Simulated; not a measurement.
# PS2 at 6 levels of theory: results, times and hardware

PS2 has 3 atoms, and is taken here as neutral and with spin multiplicity 2. A run at the CCSD(T)/def2-TZVPP level (126 basis functions) took 11 s, on 2 threads of an Arm Neoverse V1, building on an earlier run.

Neighbour distances: S–S 2.13 Å, P–S 2.10 Å. Single points, run with an electronic-structure code. Settings: unrestricted; no search from other starts; started from an earlier run. Each run used 2 threads of an Arm Neoverse V1.

| Method | Basis | Energy (hartree) | Correlation energy (hartree) | Dipole (D) | Wall time | Notes |
| --- | --- | --- | --- | --- | --- | --- |
| PBE-D4 | def2-TZVP (111 functions) | −1137.28214 | – | 0.60 | 2.0 s | also forces |
| r²SCAN-D4 | def2-TZVP (111 functions) | −1137.68732 | – | – | 5.5 s |  |
| HSE06-D4 | def2-TZVP (111 functions) | −1137.34338 | – | – | 2.7 s |  |
| LC-ωPBE | def2-TZVP (111 functions) | −1137.41360 | – | – | 2.6 s |  |
| PBE0-D4 | def2-TZVP (111 functions) | −1137.36447 | – | – | 2.4 s |  |
| CCSD(T) | def2-TZVPP (126 functions) | −1136.35419 | −0.52644 | – | 11 s | 15 frozen orbitals |

No ratio to PBE-D4/def2-TZVP is drawn for the higher levels, since the runs differ in settings.

The CCSD(T)/def2-TZVPP run was launched with `dft run in.yaml --threads 2 --pin off --events-out ev --progress --plain --max-ram 4352MiB`.

Each time is the wall time of a single run on a shared host, where other jobs can slow it. The times of the program are those of a development build of December 2026. Results belong to these settings; their convergence is not shown here.
